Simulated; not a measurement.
# How long does r²SCAN take for BGeSiH2Br?

BGeSiH2Br has 6 atoms, and is taken here as neutral and with spin multiplicity 1. A run at the r²SCAN-D4/def2-SVP level (106 basis functions) took 1.4 s, on 2 threads of an Intel Xeon Platinum 8375C (Ice Lake). Every run below took under ten seconds.

Neighbour distances include: Ge–Br 2.55 Å, B–Br 2.08 Å, B–Ge 2.24 Å, B–Si 1.90 Å. Single points, run with an electronic-structure code. Each one ran with 2 threads of an Intel Xeon Platinum 8375C (Ice Lake).
- r²SCAN-D4 (def2-SVP, 106 functions; no search from other starts): 1.4 s; energy −4965.90787 hartree, HOMO–LUMO gap 1.71 eV
- HF (STO-3G, 52 functions): 0.34 s; energy −4907.45850 hartree

No cost ratio is given, since the runs differ in settings.

The r²SCAN-D4/def2-SVP run was launched with `dft run input.yaml --threads 2 --pin off --max-ram 4350MiB --events-out events.jsonl --progress --plain --runs-dir runs`.

Times are wall-clock times, each measured once on a host shared with other jobs, which makes it rough. The program was a development build of December 2026, and later builds may differ in speed. Unless noted, its times include a search for a lower state from other starts. Results belong to these settings; their convergence is not shown here.
